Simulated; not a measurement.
Al2Si5: results and run times by method

Al2Si5 has 7 atoms, and is taken here as neutral and with spin multiplicity 1. A run at the CCSD(T)/def2-TZVPP level (294 basis functions) finished in 13 min, on 4 threads of an Arm Neoverse V2, building on an earlier run.

Neighbour distances: Si–Si 2.22 to 2.58 Å, Al–Si 2.40 to 2.65 Å. Single points, computed with an electronic-structure code. Settings: no search from other starts; started from an earlier run. Each one ran with 4 threads of an Arm Neoverse V2.

Method     Basis                       Energy (hartree)  Correlation energy (hartree)  HOMO–LUMO gap (eV)  Wall time  Notes
LDA        def2-TZVP (259 functions)   −1924.50690       –                             0.79                2.3 s
BLYP-D4    def2-TZVP (259 functions)   −1932.34415       –                             0.79                3.9 s
r²SCAN-D4  def2-TZVP (259 functions)   −1932.12282       –                             0.89                9.5 s
PBE0-D4    def2-TZVP (259 functions)   −1931.48590       –                             1.88                10 s
CCSD(T)    def2-TZVPP (294 functions)  −1929.17863       −0.82076                      –                   13 min     35 frozen orbitals

No ratio to LDA/def2-TZVP is drawn for r²SCAN-D4/def2-TZVP, PBE0-D4/def2-TZVP or CCSD(T)/def2-TZVPP, because of different settings or a start from an earlier run.

The CCSD(T)/def2-TZVPP run was launched with:
    dft run in.yaml --threads 4 --pin off --events-out ev --progress --plain --max-ram 4787MiB

Times are wall-clock times, each measured once on a host shared with other jobs, which makes it rough. The program was a development build of December 2026, and later builds may differ in speed. The results hold for the settings shown, and need not be converged.
